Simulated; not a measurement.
# How long does CCSD(T) take for Nb2O6?

Nb2O6 has 8 atoms, and is taken here as neutral and with spin multiplicity 1. A run at the CCSD(T)/def2-SVP level (146 basis functions) took 27 s, on 4 threads of an Intel Xeon 6975P-C (Granite Rapids), building on an earlier run.

Neighbour distances: Nb–Nb 2.99 Å, Nb–O 1.72 to 2.16 Å, O–O 1.47 Å. Single points, run with an electronic-structure code. Settings: no search from other starts. Each one ran with 4 threads of an Intel Xeon 6975P-C (Granite Rapids).

| Method | Basis | Energy (hartree) | Correlation energy (hartree) | HOMO–LUMO gap (eV) | Dipole (D) | Wall time | Notes |
| --- | --- | --- | --- | --- | --- | --- | --- |
| PBE-D4 | def2-TZVP (266 functions) | −565.39416 | – | 0.48 | 8.68 | 2.8 s | core potential; started from an earlier run; also forces |
| r²SCAN-D4 | def2-TZVP (266 functions) | −565.62413 | – | 0.92 | – | 3.8 s | core potential; started from an earlier run |
| HF | def2-TZVP (266 functions) | −562.22768 | – | 8.77 | – | 2.6 s | core potential; started from an earlier run |
| CAM-B3LYP-D4 | def2-TZVP (266 functions) | −565.50447 | – | 4.75 | – | 4.2 s | core potential; started from an earlier run |
| HSE06-D4 | def2-TZVP (266 functions) | −565.21893 | – | 1.79 | – | 3.4 s | core potential; started from an earlier run |
| PBE0-D4 | def2-TZVP (266 functions) | −565.23856 | – | 2.56 | – | 3.9 s | core potential; started from an earlier run |
| PBE0-DH | STO-3G (84 functions) | −7879.96096 | – | – | – | 1.0 s | 34 frozen orbitals |
| MP2 | def2-TZVP (266 functions) | −564.53602 | −2.30832 | – | – | 4.6 s | 6 frozen orbitals; core potential; started from an earlier run |
| CCSD(T) | def2-SVP (146 functions) | −563.47658 | −1.85348 | – | – | 27 s | 6 frozen orbitals; core potential; started from an earlier run |

No ratio to PBE-D4/def2-TZVP is drawn for the higher levels, since the runs differ in settings.

The CCSD(T)/def2-SVP run was launched with `dft run in.yaml --threads 4 --pin off --events-out ev --progress --plain --max-ram 4787MiB`.

Each time is the wall time of a single run on a shared host, where other jobs can slow it. The times of the program are those of a development build of December 2026. Results belong to these settings; their convergence is not shown here.
